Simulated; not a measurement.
# How long does HSE06 take for Al2BSb3?

The system is a crystal of composition Al2BSb3. A run at the HSE06 level (6 atoms, 6×6×2 k mesh) took 2.0 min, on 4 threads of an Arm Neoverse V1. Every run below took under five minutes.

Cell: 6 atoms, space group P3m1, edges of 4.157, 4.157 and 10.330 Å, angles of 90°, 90° and 120°, 25.76 Å³ per atom. Single points with forces, stress and bands on a path, computed with an electronic-structure code. Settings: no spin polarisation. Each one ran with 4 threads of an Arm Neoverse V1.

| Method | Basis | k mesh | Gap (eV) | Pressure (GPa) | Largest force (eV/Å) | Wall time |
| --- | --- | --- | --- | --- | --- | --- |
| PBE | PAW, 420 eV | 12×12×4 | none | 1.1 | 0.074 | 17 s |
| r²SCAN | PAW, 500 eV | 12×12×4 | none | −0.1 | 0.045 | 19 s |
| HSE06 | PAW, 420 eV | 6×6×2 | 0.18 | −0.7 | 0.062 | 2.0 min |

No ratio to PBE is drawn for r²SCAN or HSE06, since the runs differ in settings.

Starting cell: 6 atoms, space group P3m1, edges of 4.183, 4.183 and 10.397 Å, angles of 90°, 90° and 120°, 26.26 Å³ per atom. Relaxation of cell and atoms, run with an electronic-structure code. Settings: plane waves to 500 eV with PAW; a 6×6×2 k mesh; no spin polarisation. r²SCAN took 23 s on 4 threads of an Arm Neoverse V1. Result: relaxed volume 25.76 Å³/atom, no gap.

The HSE06 run was launched with `dft run input.yaml --threads 4 --pin off --max-ram 6451MiB --backend cpu --events-out ev --progress --plain --runs-dir out`.

Each time is the wall time of a single run on a shared host, where other jobs can slow it. The program was a development build of December 2026, and later builds may differ in speed. Gaps are read on the k mesh, which can miss the band edges. Results belong to these settings; their convergence is not shown here.
